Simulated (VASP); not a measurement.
# Ti3C at 2 levels of theory: results, times and hardware

The system is a crystal of composition Ti3C. A relaxation of cell and atoms at the r²SCAN level (4 atoms, 4×4×4 k mesh) took 5.3 min in VASP, with 1 MPI rank on an Intel Xeon. Every run below took under ten minutes.

Starting cell: 4 atoms, space group Pm-3m, edges of 4.013 Å, angles of 90°, 16.16 Å³ per atom. Relaxation of cell and atoms, computed with VASP 6.6.1. Settings: plane waves to 660 eV with PAW (C, Ti_sv); a 4×4×4 k mesh; no spin polarisation. r²SCAN took 5.3 min with 1 MPI rank on an Intel Xeon. Result: relaxed volume 18.17 Å³/atom, no gap.

The time of r²SCAN includes a first relaxation with PBE, which took 62 s.

Starting cell: 4 atoms, space group Pm-3m, edges of 3.830 Å, angles of 90°, 14.04 Å³ per atom. Relaxation of cell and atoms, computed with VASP 6.6.1. Settings: plane waves to 600 eV with PAW (C, Ti_sv); a 5×5×5 k mesh; no spin polarisation. PBE took 41 s with 1 MPI rank on an Intel Xeon. Result: relaxed volume 12.75 Å³/atom, no gap.

Each step of the r²SCAN run was launched with `mpirun -np 1 vasp_std > vasp.out`.

Times are wall-clock times, each measured once on a shared host, where other jobs can slow it. Results belong to these settings; their convergence is not shown here.
